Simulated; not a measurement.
The cost of calculations on AlNH2F

AlNH2F (SMILES [NH2][Al][F]) has 5 atoms, and is taken here as neutral and with spin multiplicity 4, which need not be its ground state. A run at the CCSD(T)/def2-TZVP level (111 basis functions) finished in 98 s, on 1 thread of an Arm Neoverse V1.

Neighbour distances: Al–F 1.66 Å, Al–N 1.77 Å, N–H 1.01 Å. Single points, run with an electronic-structure code. Settings: unrestricted. Each run used 1 thread of an Arm Neoverse V1.

Method    Basis                      Energy (hartree)  Correlation energy (hartree)  Wall time  Notes
PBE       STO-3G (21 functions)      −392.52799        –                             3.9 s
SVWN5     STO-3G (21 functions)      −390.64163        –                             2.3 s
r²SCAN    STO-3G (21 functions)      −392.76812        –                             9.3 s
HF        STO-3G (21 functions)      −391.70484        –                             0.28 s
B3LYP     STO-3G (21 functions)      −392.82539        –                             2.6 s
HSE06     STO-3G (21 functions)      −392.57380        –                             3.6 s
ωB97M-V   STO-3G (21 functions)      −392.82905        –                             34 s
B2PLYP    STO-3G (21 functions)      −392.49598        –                             4.5 s      7 frozen orbitals
MP2       STO-3G (21 functions)      −391.76077        −0.05593                      0.34 s     7 frozen orbitals
RPA@PBE   STO-3G (21 functions)      −391.89349        −0.25375                      6.3 s      7 frozen orbitals
CCSD(T)   STO-3G (21 functions)      −391.78484        −0.08001                      0.54 s     7 frozen orbitals
CCSD(T)   def2-TZVP (111 functions)  −397.47858        −0.49749                      98 s       7 frozen orbitals
CCSDT     STO-3G (21 functions)      −391.78568        −0.08084                      1.9 s      7 frozen orbitals
CCSDT(Q)  STO-3G (21 functions)      −391.78603        −0.08119                      2.5 s      7 frozen orbitals
CCSDTQ    STO-3G (21 functions)      −391.78577        −0.08093                      2.1 min    7 frozen orbitals
full CI   STO-3G (21 functions)      −391.78572        –                             65 s       7 frozen orbitals

No ratio to PBE/STO-3G is drawn for the higher levels, because of different settings or searches for a lower state. CCSDTQ/STO-3G lies 0.93 millihartree below CCSD(T)/STO-3G.

The CCSD(T)/def2-TZVP run was launched with:
    dft run molecule.yaml --threads 1 --pin off --max-ram 2610MiB --events-out events.jsonl --progress --plain --runs-dir runs

Each time is the wall time of a single run on a shared host, where other jobs can slow it. The times of the program are those of a development build of December 2026. Unless noted, its times include a search for a lower state from other starts. Results belong to these settings; their convergence is not shown here.
